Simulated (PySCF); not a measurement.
How long does PBE0 take for C5H12Se?

C5H12Se (SMILES CCC[Se]CC) has 18 atoms, and is taken here as neutral and with spin multiplicity 1. A TDDFT calculation at the PBE0/def2-SVPD level (237 basis functions) finished in 42 s in PySCF, on 1 thread of an Intel Xeon Platinum 8488C (Sapphire Rapids). Every run below took under five minutes.

Neighbour distances: C–Se 1.95 to 1.96 Å, C–C 1.52 Å, C–H 1.10 Å. TDDFT calculation with polarisability, computed with PySCF 2.14.0 (with in-house routines). Settings: def2-SVPD (237 functions); density fitting; continuum solvent, chloroform. ωB97X-D (6 singlets) took 97 s on 1 thread of an AMD EPYC. Result: lowest singlet excitation 4.75 eV, HOMO–LUMO gap 9.65 eV.

Another geometry was used too. Neighbour distances: C–Se 1.97 to 1.98 Å, C–C 1.52 Å, C–H 1.09 Å. TDDFT calculation with polarisability, run with PySCF 2.14.0 (with in-house routines). Settings: def2-SVPD (237 functions); density fitting. PBE0 (6 singlets and 2 triplets) took 42 s on 1 thread of an Intel Xeon Platinum 8488C (Sapphire Rapids). Result: lowest singlet excitation 4.50 eV, HOMO–LUMO gap 6.00 eV.

Each time is the wall time of a single run on a shared host, where other jobs can slow it. Results belong to these settings; their convergence is not shown here.
